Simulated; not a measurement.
# ZnSiP2: results and run times by method

The system is a crystal of composition ZnSiP2. A relaxation of cell and atoms at the r²SCAN+rVV10 level (8 atoms, 6×6×6 k mesh) needed 45 s, on 4 threads of an Arm Neoverse V2. Every run below took under five minutes.

Starting cell: 8 atoms, space group I4_1/amd, edges of 6.204 Å, angles of 133.6°, 133.6° and 67.7°, 15.38 Å³ per atom. Relaxation of cell and atoms, run with an electronic-structure code. Settings: plane waves to 500 eV with PAW; a 6×6×6 k mesh; no spin polarisation. r²SCAN+rVV10 took 45 s on 4 threads of an Arm Neoverse V2. Result: relaxed volume 15.63 Å³/atom, no gap.

Starting cell: 8 atoms, space group P1, edges of 6.179, 6.309 and 6.253 Å, angles of 133.9°, 134.2° and 66.8°, 15.52 Å³ per atom. Relaxation of cell and atoms, computed with an electronic-structure code. Settings: plane waves to 420 eV with PAW; a 6×6×6 k mesh; no spin polarisation. PBEsol took 77 s on 4 threads of an Arm Neoverse V2. Result: relaxed volume 15.38 Å³/atom, no gap.

The r²SCAN+rVV10 run was launched with `dft run input.yaml --threads 4 --pin off --max-ram 4608MiB --backend cpu --events-out ev --progress --plain --runs-dir out`.

Each time is the wall time of a single run on a host shared with other jobs, which makes it rough. The program was a development build of December 2026, and later builds may differ in speed. Results belong to these settings; their convergence is not shown here.
